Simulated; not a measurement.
# C6H13GeN at 11 levels of theory: results, times and hardware

C6H13GeN (SMILES C=CC[N]([GeH3])CC=C) has 21 atoms, and is taken here as neutral and with spin multiplicity 1. A run at the CCSD(T)/def2-TZVPP level (447 basis functions) took 46 s, on one NVIDIA H100 GPU and 4 threads of an AMD EPYC 7R13 (Zen 3). Every run below took under a minute.

Neighbour distances include: Ge–N 1.83 Å, C–N 1.44 to 1.45 Å, C–C 1.32 to 1.50 Å, Ge–H 1.54 Å. Single points, computed with an electronic-structure code. Hardware for each run: one NVIDIA H100 GPU and 4 threads of an AMD EPYC 7R13 (Zen 3).

| Method | Basis | Energy (hartree) | Correlation energy (hartree) | HOMO–LUMO gap (eV) | Dipole (D) | Wall time | Notes |
| --- | --- | --- | --- | --- | --- | --- | --- |
| BLYP-D4 | def2-TZVPP (447 functions) | −2368.20527 | – | 4.08 | – | 2.9 s |  |
| revPBE-D4 | def2-TZVPP (447 functions) | −2368.06303 | – | 4.11 | – | 2.6 s |  |
| B97M-V | def2-TZVPP (447 functions) | −2367.87424 | – | 4.74 | – | 6.0 s |  |
| r²SCAN-D4 | def2-TZVPP (447 functions) | −2368.07367 | – | 4.53 | 0.68 | 4.1 s | also forces |
| HSE06-D4 | def2-TZVPP (447 functions) | −2367.63556 | – | 5.60 | – | 3.8 s |  |
| PBE0-D4 | def2-TZVPP (447 functions) | −2367.65389 | – | 6.38 | – | 3.3 s |  |
| r²SCAN0-D4 | def2-TZVPP (447 functions) | −2368.02720 | – | 6.68 | – | 4.5 s |  |
| B2PLYP | def2-TZVPP (447 functions) | −2367.62130 | – | – | – | 4.9 s | 16 frozen orbitals |
| MP2 | def2-QZVPP (878 functions) | −2366.49922 | −1.80952 | – | – | 13 s | 16 frozen orbitals |
| RPA@PBE | def2-TZVPP (447 functions) | −2366.94765 | −2.41295 | – | – | 3.9 s | 16 frozen orbitals |
| CCSD(T) | def2-TZVPP (447 functions) | −2366.23631 | −1.60189 | – | – | 46 s | 16 frozen orbitals |

No ratio to BLYP-D4/def2-TZVPP is drawn for the higher levels, because of different settings or a GPU on a shared host.

The CCSD(T)/def2-TZVPP run was launched with `dft run in.yaml --threads 4 --pin off --events-out ev --progress --plain --max-ram 46080MiB --backend cuda --devices 0, --max-vram 37GiB`.

Each time is the wall time of a single run on a host shared with other jobs, which makes it rough. Other jobs may have used the GPU too. The times of the program are those of a development build of December 2026. Unless noted, its times include a search for a lower state from other starts. The results hold for the settings shown, and need not be converged.
